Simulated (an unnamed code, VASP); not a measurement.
# InBiTe3 at 2 levels of theory: results, times and hardware

The system is a crystal of composition InBiTe3. A relaxation of cell and atoms at the r²SCAN+rVV10 level (10 atoms, 6×6×4 k mesh) took 3.6 min in the unnamed code, on 4 threads of an Intel Xeon at 2.5 GHz (Skylake/Cascade Lake).

Starting cell: 10 atoms, space group P6_3/mmc, edges of 7.413, 7.413 and 7.356 Å, angles of 90°, 90° and 120°, 35.01 Å³ per atom. Relaxation of cell and atoms, computed with the unnamed code. Settings: plane waves to 500 eV with PAW; a 6×6×4 k mesh; no spin polarisation. r²SCAN+rVV10 took 3.6 min on 4 threads of an Intel Xeon at 2.5 GHz (Skylake/Cascade Lake). Result: relaxed volume 35.87 Å³/atom, no gap.

The cell is the same as at the start above. Single point with forces and stress, run with VASP 6.6.1. Settings: plane waves to 500 eV with PAW (Bi_d, In_d, Te); a 6×6×6 k mesh; no spin polarisation; PBEsol. Result: no gap, pressure 0.0 GPa, largest force 0.010 eV/Å.

The r²SCAN+rVV10 run was launched with `dft run input.yaml --threads 4 --pin off --max-ram 4608MiB --backend cpu --events-out ev --progress --plain --runs-dir out`.

Times are wall-clock times, each measured once on a host shared with other jobs, which makes it rough. The times of the unnamed code are those of a development build of December 2026. The results hold for the settings shown, and need not be converged.
